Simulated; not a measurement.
The cost of calculations on AlH3SeS

AlH3SeS (SMILES [SH][AlH][SeH]) has 6 atoms, and is taken here as neutral and with spin multiplicity 1. A run at the CCSD(T)/def2-TZVP level (140 basis functions) took 57 s, on 1 thread of an Intel Xeon at 2.5 GHz (Skylake/Cascade Lake).

Neighbour distances include: Al–Se 2.32 Å, Al–S 2.19 Å, Se–H 1.48 Å, S–H 1.35 Å. Single points, computed with an electronic-structure code. Each run used 1 thread of an Intel Xeon at 2.5 GHz (Skylake/Cascade Lake).

Method   Basis                       Energy (hartree)  Correlation energy (hartree)  HOMO–LUMO gap (eV)  Dipole (D)  Wall time  Notes
PBE0     def2-TZVPD (173 functions)  −3043.54513       –                             6.17                0.87        24 s       also forces
CCSD(T)  def2-TZVP (140 functions)   −3041.72510       −0.57394                      –                   –           57 s       19 frozen orbitals

No ratio is drawn from the two times, since the runs differ in settings.

Another geometry was used too. Neighbour distances include: Al–Se 2.30 Å, Al–S 2.19 Å, Se–H 1.45 Å, S–H 1.33 Å. Single point, run with an electronic-structure code. Settings: def2-SVP (83 functions); no search from other starts. r²SCAN-D4 took 8.8 s on 1 thread of an Intel Xeon at 2.5 GHz (Skylake/Cascade Lake). Result: energy −3043.50688 hartree.

A busy host probably lengthened the run of r²SCAN-D4.

The CCSD(T)/def2-TZVP run was launched with:
    dft run input.yaml --threads 1 --pin off --max-ram 2610MiB --events-out events.jsonl --progress --plain --runs-dir runs

Times are wall-clock times, each measured once on a host shared with other jobs, which makes it rough. The program was a development build of December 2026, and later builds may differ in speed. Unless noted, its times include a search for a lower state from other starts. Results belong to these settings; their convergence is not shown here.
